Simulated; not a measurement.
What PBE and CCSD(T) cost for C2H2Mg

C2H2Mg (SMILES C#[C][MgH]) has 5 atoms, and is taken here as neutral and with spin multiplicity 1. A run at the CCSD(T)/def2-TZVPP level (122 basis functions) took 7.5 s, on 2 threads of an Arm Neoverse V2. Every run below took under ten seconds.

Neighbour distances: Mg–C 2.02 Å, C–C 1.21 Å, Mg–H 1.69 Å, C–H 1.07 Å. Single points, run with an electronic-structure code. Settings: def2-TZVPP (122 functions). Each one ran with 2 threads of an Arm Neoverse V2.

Method     Energy (hartree)  Correlation energy (hartree)  HOMO–LUMO gap (eV)  Wall time  Notes
PBE-D4     −277.20926        –                             –                   1.3 s
r²SCAN-D4  −277.36241        –                             –                   1.8 s
B3LYP-D4   −277.47194        –                             –                   1.0 s
PBE0-D4    −277.23245        –                             7.05                0.90 s
ωB97M-V    −277.39714        –                             –                   3.6 s
CCSD(T)    −277.01132        −0.54462                      –                   7.5 s      3 frozen orbitals

With matching settings and hardware, r²SCAN-D4 took about 1.4 times as long as PBE-D4, ωB97M-V about 2.8 times and CCSD(T) about 5.8 times. No ratio to PBE-D4 is drawn for PBE0-D4, because of a very short run.

The CCSD(T) run was launched with:
    dft run in.yaml --threads 2 --pin off --events-out ev --progress --plain --max-ram 4352MiB

Each time is the wall time of a single run on a host shared with other jobs, which makes it rough. The times of the program are those of a development build of December 2026. Unless noted, its times include a search for a lower state from other starts. The results hold for the settings shown, and need not be converged.
